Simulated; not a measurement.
# Timings for As3Te2: PBE, RPA@PBE and more

As3Te2 has 5 atoms, and is taken here as neutral and with spin multiplicity 2. A run at the RPA@PBE/def2-TZVP level (244 basis functions) finished in 25 s, on 4 threads of an Arm Neoverse V1, building on an earlier run.

Neighbour distances: As–Te 2.57 to 2.69 Å, As–As 2.49 to 2.50 Å. Single points, run with an electronic-structure code. Settings: unrestricted; no search from other starts. Each run used 4 threads of an Arm Neoverse V1.

| Method | Basis | Energy (hartree) | Correlation energy (hartree) | Dipole (D) | Wall time | Notes |
| --- | --- | --- | --- | --- | --- | --- |
| LDA | def2-TZVP (244 functions) | −7233.21545 | – | – | 5.0 s | core potential; started from an earlier run |
| PBE-D4 | def2-TZVP (244 functions) | −7242.82004 | – | – | 11 s | core potential; started from an earlier run |
| r²SCAN-D4 | def2-TZVP (244 functions) | −7243.99438 | – | 0.39 | 26 s | core potential; started from an earlier run; also forces |
| HF | STO-3G (108 functions) | −19722.28788 | – | – | 7.0 s |  |
| PBE0-D4 | def2-TZVP (244 functions) | −7243.02800 | – | – | 23 s | core potential; started from an earlier run |
| PBE-QIDH | def2-TZVP (244 functions) | −7241.70938 | – | – | 41 s | 35 frozen orbitals; core potential; started from an earlier run |
| MP2 | def2-TZVP (244 functions) | −7238.38801 | −1.67987 | – | 34 s | 35 frozen orbitals; core potential; started from an earlier run |
| RPA@PBE | def2-TZVP (244 functions) | −7238.87181 | −2.26775 | – | 25 s | 35 frozen orbitals; core potential; started from an earlier run |

No ratio to PBE-D4/def2-TZVP is drawn for the higher levels, because of different settings or a start from an earlier run.

The RPA@PBE/def2-TZVP run was launched with `dft run in.yaml --threads 4 --pin off --events-out ev --progress --plain --max-ram 4787MiB`.

Times are wall-clock times, each measured once on a shared host, where other jobs can slow it. The times of the program are those of a development build of December 2026. The results hold for the settings shown, and need not be converged.
